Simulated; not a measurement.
# Ga4SiO8 at 2 levels of theory: results, times and hardware

The system is a crystal of composition Ga4SiO8. A run at the r²SCAN level (13 atoms, 8×8×3 k mesh) finished in 85 s, on 1 thread of an Arm Neoverse V2. Every run below took under five minutes.

Cell: 13 atoms, space group C2/m, edges of 6.401, 6.401 and 9.408 Å, angles of 125°, 125° and 26.9°, 10.85 Å³ per atom. Single points with forces, stress, populations and field gradients, computed with an electronic-structure code. Settings: an 8×8×3 k mesh; no spin polarisation. Hardware for each run: 1 thread of an Arm Neoverse V2.

| Method | Basis | Gap (eV) | Pressure (GPa) | Largest force (eV/Å) | Wall time |
| --- | --- | --- | --- | --- | --- |
| PBE | PAW, 420 eV | 2.43 | 0.2 | 0.084 | 46 s |
| r²SCAN | PAW, 500 eV | 3.07 | −7.6 | 0.241 | 85 s |

No ratio is drawn from the two times, since the runs differ in settings.

The r²SCAN run was launched with `dft run input.yaml --threads 1 --pin off --max-ram 2560MiB --backend cpu --events-out ev --progress --plain --runs-dir out`.

Times are wall-clock times, each measured once on a shared host, where other jobs can slow it. The times of the program are those of a development build of December 2026. Gaps are read on the k mesh, which can miss the band edges. The results hold for the settings shown, and need not be converged.
